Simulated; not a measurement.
# What PBE and CCSD(T) cost for C2H5FN2Si

C2H5FN2Si has 11 atoms, and is taken here as neutral and with spin multiplicity 1. A run at the CCSD(T)/def2-TZVPP level (267 basis functions) needed 3.0 min, on 4 threads of an Arm Neoverse V2. Every run below took under five minutes.

Neighbour distances include: Si–F 1.58 Å, Si–N 1.74 to 1.76 Å, Si–C 2.07 Å, C–N 1.30 to 1.44 Å. Single points, computed with an electronic-structure code. Each one ran with 4 threads of an Arm Neoverse V2.

| Method | Basis | Energy (hartree) | Correlation energy (hartree) | HOMO–LUMO gap (eV) | Dipole (D) | Wall time | Notes |
| --- | --- | --- | --- | --- | --- | --- | --- |
| PBE-D4 | def2-TZVPP (267 functions) | −577.78627 | – | 4.31 | 3.57 | 2.3 s | also forces |
| r²SCAN-D4 | def2-TZVPP (267 functions) | −578.08360 | – | 4.78 | 3.65 | 4.3 s | also forces |
| PBE0-D4 | def2-TZVPP (267 functions) | −577.82331 | – | 6.56 | – | 2.5 s |  |
| ωB97M-V | def2-TZVPP (267 functions) | −578.14185 | – | 10.88 | 3.67 | 11 s | also forces |
| ωB97X-V | def2-TZVPP (267 functions) | −578.11699 | – | 11.13 | – | 7.0 s |  |
| B2PLYP | def2-TZVPP (267 functions) | −577.92945 | – | – | – | 5.5 s | 10 frozen orbitals |
| MP2 | def2-QZVPP (505 functions) | −577.30973 | −1.17260 | – | – | 20 s | 10 frozen orbitals |
| CCSD(T) | def2-TZVPP (267 functions) | −577.27660 | −1.16260 | – | – | 3.0 min | 10 frozen orbitals |

On like hardware and at like settings, r²SCAN-D4/def2-TZVPP took about 1.9 times as long as PBE-D4/def2-TZVPP, and ωB97M-V/def2-TZVPP about 4.6 times. No ratio to PBE-D4/def2-TZVPP is drawn for the other higher levels, since the runs differ in settings.

The CCSD(T)/def2-TZVPP run was launched with `dft run in.yaml --threads 4 --pin off --events-out ev --progress --plain --max-ram 10444MiB`.

Each time is the wall time of a single run on a host shared with other jobs, which makes it rough. The program was a development build of December 2026, and later builds may differ in speed. Unless noted, its times include a search for a lower state from other starts. Results belong to these settings; their convergence is not shown here.
